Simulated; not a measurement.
# How long does HSE06 take for B23SiO36?

The system is a supercell of composition B23SiO36 with a charge of +1 per cell. A run at the HSE06 level (60 atoms, 1×1×1 shifted k mesh) took 24 s, on 8 threads of an Intel Xeon 6975P-C (Granite Rapids), building on an earlier run. Every run below took under a minute.

Cell: 60 atoms, edges of 11.257, 11.257 and 9.429 Å, angles of 131.3°, 131.3° and 84°, 9.13 Å³ per atom. Single points with forces, run with an electronic-structure code. Settings: no spin polarisation. Hardware for each run: 8 threads of an Intel Xeon 6975P-C (Granite Rapids).

| Method | Basis | k mesh | Gap (eV) | Largest force (eV/Å) | Wall time | Notes |
| --- | --- | --- | --- | --- | --- | --- |
| PBEsol | PAW (an earlier set), 420 eV | 2×2×2 shifted | 6.08 | 0.052 | 8.8 s | started from an earlier run; also populations and analysis of states |
| r²SCAN | PAW (an earlier set), 500 eV | 1×1×1 shifted | 7.41 | 0.331 | 4.6 s |  |
| HSE06 | PAW (an earlier set), 420 eV | 1×1×1 shifted | 8.53 | 0.474 | 24 s | started from an earlier run; also populations and analysis of states |

No ratio to PBEsol is drawn for r²SCAN or HSE06, since the runs differ in settings.

The HSE06 run was launched with `dft run input.yaml --threads 8 --pin off --max-ram 19783MiB --backend cpu --events-out ev --progress --plain --runs-dir out`.

Times are wall-clock times, each measured once on a shared host, where other jobs can slow it. The program was a development build of December 2026, and later builds may differ in speed. Gaps lie between the cell's highest filled and lowest empty level on the k mesh. The 1×1×1 and 2×2×2 meshes are coarse, and a denser one would cost more. The results hold for the settings shown, and need not be converged.
